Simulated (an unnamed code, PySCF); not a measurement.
# How long does PBE0 take for C4H8O3?

C4H8O3 (SMILES OCC1OCCO1) has 15 atoms, and is taken here as neutral and with spin multiplicity 1. An NMR calculation at the PBE0/pcSseg-1 level (159 basis functions) finished in 12 s in PySCF, on 1 thread of an Arm Neoverse V2.

Neighbour distances: C–O 1.40 to 1.42 Å, C–C 1.53 to 1.54 Å, O–H 0.97 Å, C–H 1.09 to 1.10 Å. Single points, run with the unnamed code. Each run used 4 threads of an Arm Neoverse V2.

| Method | Basis | Energy (hartree) | Notes |
| --- | --- | --- | --- |
| r²SCAN-D4 | def2-SVP (138 functions) | −382.38621 | no search from other starts |
| HF | STO-3G (43 functions) | −375.81762 |  |

Another geometry was used too. Neighbour distances: C–O 1.40 to 1.42 Å, C–C 1.54 Å, O–H 0.97 Å, C–H 1.09 to 1.10 Å. NMR calculation, run with PySCF 2.14.0 (with in-house routines). Settings: pcSseg-1 (159 functions); density fitting. PBE0 took 12 s on 1 thread of an Arm Neoverse V2. Result: mean C shielding 109.5 ppm, mean H shielding 27.97 ppm, HOMO–LUMO gap 8.41 eV.

The r²SCAN-D4/def2-SVP run was launched with `dft run input.yaml --threads 4 --pin off --max-ram 7830MiB --events-out events.jsonl --progress --plain --runs-dir runs`.

Times are wall-clock times, each measured once on a shared host, where other jobs can slow it. The unnamed code was a development build of December 2026. Results belong to these settings; their convergence is not shown here.
